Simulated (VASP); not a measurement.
# Timings for CaMg2Tl2: PBE and HSE06

The system is a crystal of composition CaMg2Tl2. A run at the HSE06 level (5 atoms, 3×3×1 k mesh) took 5.4 min in VASP, with 1 MPI rank on an Intel Xeon. Every run below took under ten minutes.

Cell: 5 atoms, space group P-3m1, edges of 4.690, 4.690 and 7.813 Å, angles of 90°, 90° and 120°, 29.76 Å³ per atom. Single points with forces and stress, computed with VASP 6.6.1. Settings: no spin polarisation.

| Method | Basis | k mesh | Gap (eV) | Pressure (GPa) | Largest force (eV/Å) | Wall time | Hardware |
| --- | --- | --- | --- | --- | --- | --- | --- |
| PBE | PAW (Ca_sv, Mg, Tl_d), 600 eV | 8×8×5 | none | 1.0 | 0.455 | 5.0 min | 1 MPI rank, AMD EPYC (Zen 5) |
| HSE06 | PAW (Ca_sv, Mg, Tl_d), 520 eV | 3×3×1 | none | 0.1 | 0.435 | 5.4 min | 1 MPI rank, Intel Xeon |

No cost ratio is given, since the runs differ in hardware and settings. The time of HSE06 includes a first step with PBE, which took 14 s.

Each step of the HSE06 run was launched with `mpirun -np 1 vasp_std > vasp.out`.

Each time is the wall time of a single run on a shared host, where other jobs can slow it. The 3×3×1 mesh is coarse, and a denser one would cost more. The results hold for the settings shown, and need not be converged.
